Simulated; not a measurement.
# What LDA and CCSD(T) cost for CH4BGa

CH4BGa has 7 atoms, and is taken here as neutral and with spin multiplicity 1. A run at the CCSD(T)/def2-TZVPP level (166 basis functions) finished in 19 s, on 2 threads of an Intel Xeon Platinum 8488C (Sapphire Rapids). Every run below took under a minute.

Neighbour distances: Ga–C 2.10 Å, B–C 1.50 Å, C–H 1.10 Å, B–H 1.20 Å. Single points, computed with an electronic-structure code. Each one ran with 2 threads of an Intel Xeon Platinum 8488C (Sapphire Rapids).

| Method | Basis | Energy (hartree) | Correlation energy (hartree) | HOMO–LUMO gap (eV) | Dipole (D) | Wall time | Notes |
| --- | --- | --- | --- | --- | --- | --- | --- |
| LDA | def2-TZVPP (166 functions) | −1986.50123 | – | 2.65 | – | 0.90 s |  |
| revPBE-D4 | def2-TZVPP (166 functions) | −1990.07068 | – | 2.73 | – | 1.1 s |  |
| B97M-V | def2-TZVPP (166 functions) | −1989.85387 | – | 2.92 | – | 3.5 s |  |
| r²SCAN-D4 | def2-TZVPP (166 functions) | −1990.15360 | – | 3.06 | 2.19 | 2.0 s | also forces |
| CAM-B3LYP-D4 | def2-TZVPP (166 functions) | −1990.29213 | – | 6.47 | – | 2.1 s |  |
| HSE06-D4 | def2-TZVPP (166 functions) | −1989.86809 | – | 3.59 | – | 1.9 s |  |
| PBE0-D4 | def2-TZVPP (166 functions) | −1989.87339 | – | 4.35 | – | 1.4 s |  |
| PBE-QIDH | def2-TZVPP (166 functions) | −1989.51553 | – | – | – | 2.6 s | 11 frozen orbitals |
| MP2 | def2-QZVPP (323 functions) | −1988.92087 | −0.74760 | – | – | 11 s | 11 frozen orbitals |
| RPA@PBE | def2-TZVPP (166 functions) | −1988.90122 | −0.81446 | – | – | 2.4 s | 11 frozen orbitals |
| CCSD(T) | def2-TZVPP (166 functions) | −1988.65946 | −0.52914 | – | – | 19 s | 11 frozen orbitals |

With matching settings and hardware, PBE-QIDH/def2-TZVPP took about 2.5 times as long as revPBE-D4/def2-TZVPP, RPA@PBE/def2-TZVPP about 2.3 times and CCSD(T)/def2-TZVPP about 18 times. No ratio to revPBE-D4/def2-TZVPP is drawn for r²SCAN-D4/def2-TZVPP or MP2/def2-QZVPP, since the runs differ in settings.

The CCSD(T)/def2-TZVPP run was launched with `dft run in.yaml --threads 2 --pin off --events-out ev --progress --plain --max-ram 4352MiB`.

Times are wall-clock times, each measured once on a host shared with other jobs, which makes it rough. The program was a development build of December 2026, and later builds may differ in speed. Unless noted, its times include a search for a lower state from other starts. Results belong to these settings; their convergence is not shown here.
